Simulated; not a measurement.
# Timings for AlHOClF2: PBE and PBE0

AlHOClF2 has 6 atoms, and is taken here as neutral and with spin multiplicity 2. A geometry optimisation at the PBE0/6-31G* level (85 basis functions) finished in 4.5 min, on 2 threads of an Arm Neoverse V2.

Neighbour distances at the start: Al–Cl 2.18 Å, Al–F 1.63 to 1.64 Å, O–H 0.98 Å. No bond of normal length joins AlClF2 and HO, which come within 2.79 Å. Geometry optimisation, computed with an electronic-structure code. Settings: 6-31G* (85 functions); unrestricted. PBE0 took 4.5 min on 2 threads of an Arm Neoverse V2. Result: energy −977.68421 hartree, dipole 1.78 D.

Neighbour distances at the start: Al–Cl 2.18 Å, Al–F 1.66 Å, O–H 0.99 Å. No bond of normal length joins AlClF2 and HO, which come within 2.79 Å. Geometry optimisation, computed with an electronic-structure code. Settings: def2-SVP (83 functions); unrestricted. PBE-D4 took 98 s on 2 threads of an Intel Xeon Platinum 8488C (Sapphire Rapids). Result: energy −977.29456 hartree, dipole 2.87 D.

The PBE0/6-31G* run was launched with `dft run input.yaml --threads 2 --pin off --max-ram 3072MiB --backend cpu --events-out ev --progress --plain --runs-dir out`.

Times are wall-clock times, each measured once on a shared host, where other jobs can slow it. The times of the program are those of a development build of December 2026. Unless noted, its times include a search for a lower state from other starts. The results hold for the settings shown, and need not be converged.
